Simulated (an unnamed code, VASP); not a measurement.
# What PBE and HSE06 cost for MgTlBr3

The system is a crystal of composition MgTlBr3. A run at the HSE06 level (5 atoms, 2×2×2 k mesh) took 6.7 s in the unnamed code, on 4 threads of an Arm Neoverse V1.

Cell: 5 atoms, space group Pm-3m, edges of 5.287 Å, angles of 90°, 29.56 Å³ per atom. Single points with forces and stress, run with the unnamed code. Settings: no spin polarisation.

| Method | Basis | k mesh | Gap (eV) | Pressure (GPa) | Wall time | Hardware | Notes |
| --- | --- | --- | --- | --- | --- | --- | --- |
| PBE | PAW, 420 eV | 4×4×4 | 2.83 | 1.0 | 0.86 s | 4 threads, Arm Neoverse V1 |  |
| r²SCAN | PAW, 500 eV | 4×4×4 | 3.65 | 0.0 | 3.9 s | 2 threads, Arm Neoverse V1 |  |
| HSE06 | PAW, 420 eV | 2×2×2 | 4.01 | 0.7 | 6.7 s | 4 threads, Arm Neoverse V1 | also fields on a grid |

No ratio to PBE is drawn for r²SCAN or HSE06, since the runs differ in hardware or settings.

The cell is the same as above. Single points, run with VASP 6.6.1. Settings: no spin polarisation.

| Method | Basis | k mesh | Gap (eV) | Pressure (GPa) | Hardware | Notes |
| --- | --- | --- | --- | --- | --- | --- |
| PBE | PAW (Br, Mg, Tl_d), 520 eV | 6×6×6 | 2.81 | 0.9 | 1 MPI rank, AMD EPYC (Zen 5) |  |
| r²SCAN | PAW (Br, Mg, Tl_d), 660 eV | 4×4×4 | 3.62 | −0.1 | 1 MPI rank, Intel Xeon |  |
| HSE06 | PAW (Br, Mg, Tl_d), 520 eV | 4×4×4 | 3.96 | 0.3 | 4 MPI ranks, Intel Xeon Platinum 8488C (Sapphire Rapids) | PRECFOCK = Fast |

Starting cell: 5 atoms, space group Pm-3m, edges of 5.234 Å, angles of 90°, 28.68 Å³ per atom. Relaxation of cell and atoms, run with the unnamed code. Further output: fields on a grid. Settings: plane waves to 500 eV with PAW; a 4×4×4 k mesh; no spin polarisation. r²SCAN+rVV10 took 16 s on 2 threads of an AMD EPYC 7R13 (Zen 3). Result: relaxed volume 28.82 Å³/atom, gap 3.72 eV.

The HSE06 (unnamed code) run was launched with `dft run input.yaml --threads 4 --pin off --max-ram 4608MiB --backend cpu --events-out ev --progress --plain --runs-dir out`.

Times are wall-clock times, each measured once on a host shared with other jobs, which makes it rough. The unnamed code was a development build of December 2026, and later builds may differ in speed. Gaps are read on the k mesh, which can miss the band edges. The results hold for the settings shown, and need not be converged.
